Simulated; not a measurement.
# K5H5: results and run times by method

K5H5 has 10 atoms, and is taken here as neutral and with spin multiplicity 1. A run at the CCSD(T)/def2-SVP level (145 basis functions) took 48 s, on 4 threads of an Arm Neoverse V1, building on an earlier run. Every run below took under a minute.

Neighbour distances: K–K 3.83 to 4.66 Å, K–H 2.60 to 2.63 Å. No bond of normal length joins K5H3, H and H, which come within 0.78 Å. Single points, computed with an electronic-structure code. Settings: no search from other starts; started from an earlier run. Each run used 4 threads of an Arm Neoverse V1.

| Method | Basis | Energy (hartree) | Correlation energy (hartree) | HOMO–LUMO gap (eV) | Dipole (D) | Wall time | Notes |
| --- | --- | --- | --- | --- | --- | --- | --- |
| PBE-D4 | def2-TZVP (195 functions) | −3001.48706 | – | 1.13 | 2.94 | 6.0 s | also forces |
| r²SCAN-D4 | def2-TZVP (195 functions) | −3002.39206 | – | 1.32 | – | 13 s |  |
| B3LYP-D4 | def2-TZVP (195 functions) | −3002.68981 | – | 1.74 | – | 8.5 s |  |
| PBE0-D4 | def2-TZVP (195 functions) | −3001.72987 | – | 1.95 | – | 8.0 s |  |
| r²SCANh-D4 | def2-TZVP (195 functions) | −3002.39507 | – | 1.62 | – | 16 s |  |
| CCSD(T) | def2-SVP (145 functions) | −2998.64884 | −0.41153 | – | – | 48 s | 25 frozen orbitals |

No ratio to PBE-D4/def2-TZVP is drawn for the higher levels, since the runs differ in settings.

The CCSD(T)/def2-SVP run was launched with `dft run in.yaml --threads 4 --pin off --events-out ev --progress --plain --max-ram 3916MiB`.

Times are wall-clock times, each measured once on a host shared with other jobs, which makes it rough. The times of the program are those of a development build of December 2026. Results belong to these settings; their convergence is not shown here.
